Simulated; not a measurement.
Pd2H4: results and run times by method

Pd2H4 has 6 atoms, and is taken here with a charge of +1 and with spin multiplicity 2. A run at the PBE0-D4/def2-TZVP level (104 basis functions) needed 11 s, on 4 threads of an Arm Neoverse V1. Every run below took under a minute.

Neighbour distances: Pd–Pd 2.72 Å, Pd–H 1.64 to 1.79 Å. Single points, run with an electronic-structure code. Settings: def2-TZVP (104 functions); unrestricted; core potential. Each run used 4 threads of an Arm Neoverse V1.

Method     Energy (hartree)  Wall time  Notes
PBE-D4     −257.95564        2.3 s      no search from other starts; started from an earlier run
r²SCAN-D4  −258.00327        5.5 s      no search from other starts; started from an earlier run
PBE0-D4    −257.88251        11 s

No ratio to PBE-D4 is drawn for r²SCAN-D4 or PBE0-D4, because of different settings or a start from an earlier run.

The PBE0-D4 run was launched with:
    dft run in.yaml --threads 4 --pin off --events-out ev --progress --plain --max-ram 3916MiB

Times are wall-clock times, each measured once on a shared host, where other jobs can slow it. The program was a development build of December 2026, and later builds may differ in speed. Unless noted, its times include a search for a lower state from other starts. Results belong to these settings; their convergence is not shown here.
